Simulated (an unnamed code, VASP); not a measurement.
What PBE and HSE06 cost for NaSrI3

The system is a crystal of composition NaSrI3. A run at the HSE06 level (5 atoms, 2×2×2 k mesh) finished in 1.7 min in VASP, with 1 MPI rank on an AMD EPYC 9R45 (Zen 5).

Cell: 5 atoms, space group Pm-3m, edges of 6.398 Å, angles of 90°, 52.37 Å³ per atom. Single points, run with VASP 6.6.1. Settings: plane waves to 520 eV with PAW (I, Na_pv, Sr_sv); no spin polarisation.

Method  k mesh  Gap (eV)  Pressure (GPa)  Wall time  Hardware                                               Notes
PBE     4×4×4   2.39      0.2             93 s       1 MPI rank, Intel Xeon Platinum 8259CL (Cascade Lake)
r²SCAN  4×4×4   3.10      0.0             4.3 min    1 MPI rank, Intel Xeon Platinum 8259CL (Cascade Lake)
HSE06   2×2×2   3.34      0.2             1.7 min    1 MPI rank, AMD EPYC 9R45 (Zen 5)                      PRECFOCK = Fast

No ratio to PBE is drawn for r²SCAN or HSE06, since the runs differ in hardware or settings. From PBE to r²SCAN the gap goes from 2.39 to 3.10 eV. The times of r²SCAN and HSE06 include a first step with PBE, which took 68 s and 14 s.

Starting cell: 5 atoms, space group Pm-3m, edges of 6.304 Å, angles of 90°, 50.10 Å³ per atom. Relaxation of cell and atoms, computed with the unnamed code. Settings: plane waves to 500 eV with PAW; a 4×4×4 k mesh; no spin polarisation; r²SCAN+rVV10. Result: relaxed volume 51.06 Å³/atom, gap 2.95 eV.

Each step of the HSE06 run was launched with:
    mpirun -np 1 vasp_std > vasp.out

Times are wall-clock times, each measured once on a host shared with other jobs, which makes it rough. Gaps are read on the k mesh, which can miss the band edges. The results hold for the settings shown, and need not be converged.
